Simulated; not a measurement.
How long does CCSD(T) take for C3H6O?

C3H6O has 10 atoms, and is taken here with a charge of +1 and with spin multiplicity 2. A run at the CCSD(T)/def2-TZVPP level (208 basis functions) finished in 2.3 min, on 4 threads of an Intel Xeon Platinum 8488C (Sapphire Rapids).

Neighbour distances: C–O 1.39 Å, C–C 1.48 to 1.51 Å, O–H 0.96 Å, C–H 1.08 to 1.09 Å. Single points, computed with an electronic-structure code. Settings: unrestricted. Each one ran with 4 threads of an Intel Xeon Platinum 8488C (Sapphire Rapids).

Method     Basis                       Energy (hartree)  Correlation energy (hartree)  Wall time  Notes
PBE-D4     def2-TZVPP (208 functions)  −192.59884        –                             2.7 s
r²SCAN-D4  def2-TZVPP (208 functions)  −192.72270        –                             4.8 s
B3LYP-D4   def2-TZVPP (208 functions)  −192.83711        –                             3.6 s
PBE0-D4    def2-TZVPP (208 functions)  −192.60678        –                             3.7 s
ωB97M-V    def2-TZVPP (208 functions)  −192.73477        –                             14 s
B2PLYP     def2-TZVPP (208 functions)  −192.66104        –                             8.0 s      4 frozen orbitals
MP2        def2-QZVPP (408 functions)  −192.41707        −0.76229                      37 s       4 frozen orbitals
CCSD(T)    def2-TZVPP (208 functions)  −192.42590        −0.77996                      2.3 min    4 frozen orbitals

No ratio to PBE-D4/def2-TZVPP is drawn for the higher levels, because of different settings or searches for a lower state.

The CCSD(T)/def2-TZVPP run was launched with:
    dft run in.yaml --threads 4 --pin off --events-out ev --progress --plain --max-ram 10444MiB

Each time is the wall time of a single run on a host shared with other jobs, which makes it rough. The times of the program are those of a development build of December 2026. Unless noted, its times include a search for a lower state from other starts. Results belong to these settings; their convergence is not shown here.
